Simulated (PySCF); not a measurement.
# How long does B3LYP take for BGeH5SO2?

BGeH5SO2 (SMILES O[B](O)[GeH2][SH]) has 10 atoms, and is taken here as neutral and with spin multiplicity 1. An NMR calculation at the B3LYP/pcSseg-2 level (284 basis functions) finished in 35 s in PySCF, on 1 thread of an Arm Neoverse V1.

Neighbour distances include: Ge–S 2.25 Å, B–Ge 2.07 Å, B–O 1.36 Å, Ge–H 1.54 to 1.55 Å. NMR calculations, run with PySCF 2.14.0 (with in-house routines). Settings: pcSseg-2 (284 functions); density fitting. Each one ran with 1 thread of an Arm Neoverse V1.

| Method | Mean H shielding (ppm) | HOMO–LUMO gap (eV) | Wall time |
| --- | --- | --- | --- |
| OPBE | 27.99 | 4.44 | 46 s |
| PBE | 27.95 | 4.27 | 49 s |
| B3LYP | 28.26 | 5.76 | 35 s |
| PBE0 | 28.07 | 6.33 | 36 s |
| ωB97X-D | 28.24 | 9.92 | 51 s |

At the same numerical settings on the same kind of machine, PBE0 took about 0.73 times as long as PBE. A ratio under one can come from fewer iterations or a quieter host.

Times are wall-clock times, each measured once on a host shared with other jobs, which makes it rough. The results hold for the settings shown, and need not be converged.
